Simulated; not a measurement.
How long does r²SCAN take for Ca2SeS?

The system is a periodic cell of composition Ca2SeS. A run at the r²SCAN level (64 atoms, 1×1×1 shifted k mesh) took 8.6 s, on one NVIDIA GB300 GPU and 8 threads of an Arm Neoverse V2. Every run below took under ten seconds.

Cell: 64 atoms, space group P1, edges of 11.508 Å, angles of 90°, 23.81 Å³ per atom. Single point with forces, populations and analysis of states, computed with an electronic-structure code. Settings: plane waves to 500 eV with PAW; a 1×1×1 shifted k mesh; no spin polarisation; symmetry off. r²SCAN took 8.6 s on one NVIDIA GB300 GPU and 8 threads of an Arm Neoverse V2. Result: gap 3.23 eV, largest force 0.026 eV/Å.

Starting cell: 64 atoms, space group P1, edges of 11.502 Å, angles of 90°, 23.77 Å³ per atom. Relaxation of the atoms and part of the cell, run with an electronic-structure code. Further output: populations. Settings: plane waves to 420 eV with PAW; a 1×1×1 shifted k mesh; no spin polarisation; symmetry off. PBEsol took 9.8 s on one NVIDIA GB300 GPU and 8 threads of an Arm Neoverse V2. Result: relaxed volume 23.81 Å³/atom, gap 2.69 eV.

The r²SCAN run was launched with:
    dft run in.yaml --threads 8 --pin off --max-ram 118750MiB --runs-dir r --events-out ev --progress --plain --backend cuda --devices 0,

Times are wall-clock times, each measured once on a shared host, where other jobs can slow it. Other jobs may have used the GPU too. The times of the program are those of a development build of December 2026. Gaps are read on the k mesh, which can miss the band edges. The results hold for the settings shown, and need not be converged.
